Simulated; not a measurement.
# What r²SCAN and PBE0 cost for B2H2Cl4

B2H2Cl4 (SMILES Cl[BH-]1[Cl+][BH-](Cl)[Cl+]1) has 8 atoms, and is taken here as neutral and with spin multiplicity 3, which need not be its ground state. A run at the PBE0/def2-SVPD level (164 basis functions) needed 26 s, on 2 threads of an Arm Neoverse V1.

Neighbour distances: B–Cl 1.77 to 1.97 Å, B–H 1.20 Å. Single point, run with an electronic-structure code. Settings: def2-SVPD (164 functions); unrestricted. PBE0 took 26 s on 2 threads of an Arm Neoverse V1. Result: energy −1890.34427 hartree.

Another geometry was used too. Neighbour distances: B–Cl 1.76 to 1.93 Å, B–H 1.18 Å. Single point, computed with an electronic-structure code. Settings: def2-SVP (110 functions); unrestricted; no search from other starts. r²SCAN-D4 took 6.6 s on 2 threads of an Arm Neoverse V1. Result: energy −1890.83610 hartree.

The PBE0/def2-SVPD run was launched with `dft run input.yaml --threads 2 --pin off --max-ram 5220MiB --events-out events.jsonl --progress --plain --runs-dir runs`.

Times are wall-clock times, each measured once on a host shared with other jobs, which makes it rough. The times of the program are those of a development build of December 2026. Unless noted, its times include a search for a lower state from other starts. Results belong to these settings; their convergence is not shown here.
